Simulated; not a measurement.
# C4H3N at 6 levels of theory: results, times and hardware

C4H3N has 8 atoms, and is taken here as neutral and with spin multiplicity 1. A run at the CCSD(T)/def2-TZVPP level (197 basis functions) finished in 60 s, on 2 threads of an Intel Xeon Platinum 8259CL (Cascade Lake). Every run below took under five minutes.

Neighbour distances: C–N 1.21 to 1.59 Å, C–C 1.30 to 1.33 Å, C–H 1.08 Å. Single points, computed with an electronic-structure code. Settings: def2-TZVPP (197 functions). Hardware for each run: 2 threads of an Intel Xeon Platinum 8259CL (Cascade Lake).

| Method | Energy (hartree) | Correlation energy (hartree) | HOMO–LUMO gap (eV) | Wall time | Notes |
| --- | --- | --- | --- | --- | --- |
| PBE-D4 | −208.59000 | – | – | 3.2 s |  |
| r²SCAN-D4 | −208.71779 | – | – | 3.6 s |  |
| B3LYP-D4 | −208.85252 | – | – | 3.0 s |  |
| PBE0-D4 | −208.58969 | – | 6.76 | 3.4 s |  |
| ωB97M-V | −208.76089 | – | – | 7.5 s |  |
| CCSD(T) | −208.38267 | −0.86447 | – | 60 s | 5 frozen orbitals |

With matching settings and hardware, r²SCAN-D4 took about 1.1 times as long as PBE-D4, ωB97M-V about 2.4 times and CCSD(T) about 19 times.

The CCSD(T) run was launched with `dft run in.yaml --threads 2 --pin off --events-out ev --progress --plain --max-ram 4352MiB`.

Each time is the wall time of a single run on a shared host, where other jobs can slow it. The program was a development build of December 2026, and later builds may differ in speed. Unless noted, its times include a search for a lower state from other starts. The results hold for the settings shown, and need not be converged.
